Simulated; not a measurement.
# How long does CCSD(T) take for C2H6ClFSi?

C2H6ClFSi (SMILES FC(Cl)C[SiH3]) has 11 atoms, and is taken here as neutral and with spin multiplicity 1. A run at the CCSD(T)/def2-TZVPP level (261 basis functions) took 3.2 min, on 4 threads of an Arm Neoverse V1. Every run below took under five minutes.

Neighbour distances include: C–Cl 1.79 Å, Si–C 1.89 Å, C–F 1.37 Å, C–C 1.50 Å. Single points, computed with an electronic-structure code. Each run used 4 threads of an Arm Neoverse V1.

| Method | Basis | Energy (hartree) | Correlation energy (hartree) | HOMO–LUMO gap (eV) | Dipole (D) | Wall time | Notes |
| --- | --- | --- | --- | --- | --- | --- | --- |
| PBE-D4 | def2-TZVPP (261 functions) | −928.91422 | – | 6.57 | 1.78 | 2.8 s | also forces |
| r²SCAN-D4 | def2-TZVPP (261 functions) | −929.30674 | – | 7.18 | 1.90 | 5.5 s | also forces |
| PBE0-D4 | def2-TZVPP (261 functions) | −928.99252 | – | 9.01 | – | 3.5 s |  |
| ωB97M-V | def2-TZVPP (261 functions) | −929.33651 | – | 12.91 | 1.89 | 13 s | also forces |
| ωB97X-V | def2-TZVPP (261 functions) | −929.28520 | – | 13.45 | – | 9.0 s |  |
| B2PLYP | def2-TZVPP (261 functions) | −929.07095 | – | – | – | 6.0 s | 13 frozen orbitals |
| MP2 | def2-QZVPP (491 functions) | −928.20738 | −0.98435 | – | – | 26 s | 13 frozen orbitals |
| CCSD(T) | def2-TZVPP (261 functions) | −928.19290 | −0.99959 | – | – | 3.2 min | 13 frozen orbitals |

With matching settings and hardware, r²SCAN-D4/def2-TZVPP took about 2.0 times as long as PBE-D4/def2-TZVPP, and ωB97M-V/def2-TZVPP about 4.7 times. No ratio to PBE-D4/def2-TZVPP is drawn for the other higher levels, since the runs differ in settings.

The CCSD(T)/def2-TZVPP run was launched with `dft run in.yaml --threads 4 --pin off --events-out ev --progress --plain --max-ram 10444MiB`.

Each time is the wall time of a single run on a host shared with other jobs, which makes it rough. The program was a development build of December 2026, and later builds may differ in speed. Unless noted, its times include a search for a lower state from other starts. Results belong to these settings; their convergence is not shown here.
